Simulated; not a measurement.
# Timings for C5H4F3NO: HF and r²SCAN

C5H4F3NO (SMILES On1cccc1C(F)(F)F) has 14 atoms, and is taken here as neutral and with spin multiplicity 1. A run at the r²SCAN-D4/def2-SVP level (160 basis functions) took 7.8 s, on 2 threads of an Intel Xeon at 2.5 GHz (Skylake/Cascade Lake).

Neighbour distances include: C–F 1.33 to 1.36 Å, N–O 1.37 Å, C–N 1.35 to 1.36 Å, C–C 1.37 to 1.48 Å. Single points, run with an electronic-structure code. Hardware for each run: 2 threads of an Intel Xeon at 2.5 GHz (Skylake/Cascade Lake).

| Method | Basis | Energy (hartree) | HOMO–LUMO gap (eV) | Wall time | Notes |
| --- | --- | --- | --- | --- | --- |
| r²SCAN-D4 | def2-SVP (160 functions) | −621.61779 | 5.38 | 7.8 s | no search from other starts |
| HF | STO-3G (54 functions) | −610.98047 | – | 1.2 s |  |

No ratio is drawn from the two times, since the runs differ in settings.

The r²SCAN-D4/def2-SVP run was launched with `dft run input.yaml --threads 2 --pin off --max-ram 5220MiB --events-out events.jsonl --progress --plain --runs-dir runs`.

Times are wall-clock times, each measured once on a shared host, where other jobs can slow it. The times of the program are those of a development build of December 2026. Unless noted, its times include a search for a lower state from other starts. Results belong to these settings; their convergence is not shown here.
